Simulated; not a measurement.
# ZnGa16N16: results and run times by method

The system is a supercell of composition ZnGa16N16. A run at the HSE06 level (33 atoms, 1×1×1 shifted k mesh) took 15 s, on 8 threads of an AMD EPYC 9R45 (Zen 5), building on an earlier run. Every run below took under a minute.

Cell: 33 atoms, edges of 6.437, 6.437 and 10.487 Å, angles of 90°, 90° and 120°, 11.40 Å³ per atom. Single points with forces, computed with an electronic-structure code. Settings: a 1×1×1 shifted k mesh; no spin polarisation. Hardware for each run: 8 threads of an AMD EPYC 9R45 (Zen 5).
- LDA (plane waves to 420 eV with PAW (an earlier set)): 1.3 s; gap 1.36 eV, largest force 0.177 eV/Å
- PBE (plane waves to 550 eV with PAW (an earlier set)): 1.8 s; gap 1.38 eV, largest force 0.008 eV/Å
- r²SCAN (plane waves to 500 eV with PAW (an earlier set)): 2.2 s; gap 1.63 eV, largest force 0.200 eV/Å
- HSE06 (plane waves to 420 eV with PAW (an earlier set); started from an earlier run; also populations and analysis of states): 15 s; gap 2.29 eV, largest force 0.337 eV/Å

No ratio to PBE is drawn for r²SCAN or HSE06, since the runs differ in settings. From LDA to HSE06 the gap goes from 1.36 to 2.29 eV. At one k point in this cell, the results of HSE06 may be off.

The HSE06 run was launched with `dft run input.yaml --threads 8 --pin off --max-ram 18841MiB --backend cpu --events-out ev --progress --plain --runs-dir out`.

Times are wall-clock times, each measured once on a host shared with other jobs, which makes it rough. The times of the program are those of a development build of December 2026. Gaps lie between the cell's highest filled and lowest empty level on the k mesh. The 1×1×1 mesh is coarse, and a denser one would cost more. Results belong to these settings; their convergence is not shown here.
